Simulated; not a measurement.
# C6H16OSn at 3 levels of theory: results, times and hardware

C6H16OSn has 24 atoms, and is taken here with a charge of −1 and with spin multiplicity 2. A run at the PBE0-D4/def2-TZVP level (363 basis functions) finished in 15 s, on one NVIDIA H100 GPU and 2 threads of an AMD EPYC 7R13 (Zen 3). Every run below took under a minute.

Neighbour distances include: Sn–O 2.01 Å, Sn–C 2.15 to 2.16 Å, C–O 1.41 Å, C–C 1.52 to 1.53 Å. Single points, computed with an electronic-structure code. Settings: def2-TZVP (363 functions); unrestricted; no search from other starts; core potential. Hardware for each run: one NVIDIA H100 GPU and 2 threads of an AMD EPYC 7R13 (Zen 3).
- PBE-D4 (started from an earlier run): 11 s; energy −527.48052 hartree
- revPBE-D4 (started from an earlier run): 12 s; energy −527.89095 hartree
- PBE0-D4: 15 s; energy −527.52410 hartree

No ratio to PBE-D4 is drawn for PBE0-D4, since the runs differ in settings. The highest filled level lies above zero in at least one run, where the extra charge is then held only by the finite basis.

The PBE0-D4 run was launched with `dft run in.yaml --threads 2 --pin off --events-out ev --progress --plain --max-ram 32768MiB --backend cuda --devices 0, --max-vram 18GiB`.

Each time is the wall time of a single run on a shared host, where other jobs can slow it. Other jobs may have used the GPU too. The times of the program are those of a development build of December 2026. The results hold for the settings shown, and need not be converged.
